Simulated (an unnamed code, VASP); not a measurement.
# Timings for Mg31O32: HSE06 and more

The system is a supercell of composition Mg31O32 with a charge of −1 per cell. A run at the HSE06 level (63 atoms, 1×1×1 shifted k mesh) finished in 72 s in the unnamed code, on one NVIDIA H100 GPU and 4 threads of an AMD EPYC 7R13 (Zen 3).

Cell: 63 atoms, edges of 8.429 Å, angles of 90°, 9.51 Å³ per atom. Single points with forces, populations and analysis of states, computed with the unnamed code. Settings: a 1×1×1 shifted k mesh; spin-polarised; symmetry off. Hardware for each run: one NVIDIA H100 GPU and 4 threads of an AMD EPYC 7R13 (Zen 3).
- r²SCAN (plane waves to 500 eV with PAW): 12 s; no gap, largest force 0.036 eV/Å, net moment 1.00 μB
- HSE06 (plane waves to 420 eV with PAW; also fields on a grid): 72 s; gap 0.37 eV, largest force 0.069 eV/Å, net moment 1.00 μB

No cost ratio is given, since the runs differ in settings. At one k point in this cell, the results of HSE06 may be off.

The cell is the same as above. Single points with forces, stress and populations, run with VASP 6.6.1. Settings: plane waves to 520 eV with PAW (Mg, O); a 1×1×1 shifted k mesh; spin-polarised; symmetry off.
- PBEsol (also fields on a grid): largest force 0.028 eV/Å, net moment 0.00 μB
- r²SCAN: no gap, largest force 0.056 eV/Å, net moment 0.82 μB

The HSE06 run was launched with `dft run in.yaml --threads 4 --pin off --max-ram 61750MiB --runs-dir r --events-out ev --progress --plain --backend cuda --devices 0, --max-vram 37GiB`.

Each time is the wall time of a single run on a host shared with other jobs, which makes it rough. Other jobs may have used the GPU too. The unnamed code was a development build of December 2026, and later builds may differ in speed. With spin, its times can include a search for a lower state. Gaps lie between the cell's highest filled and lowest empty level on the k mesh. The 1×1×1 mesh is coarse, and a denser one would cost more. Results belong to these settings; their convergence is not shown here.
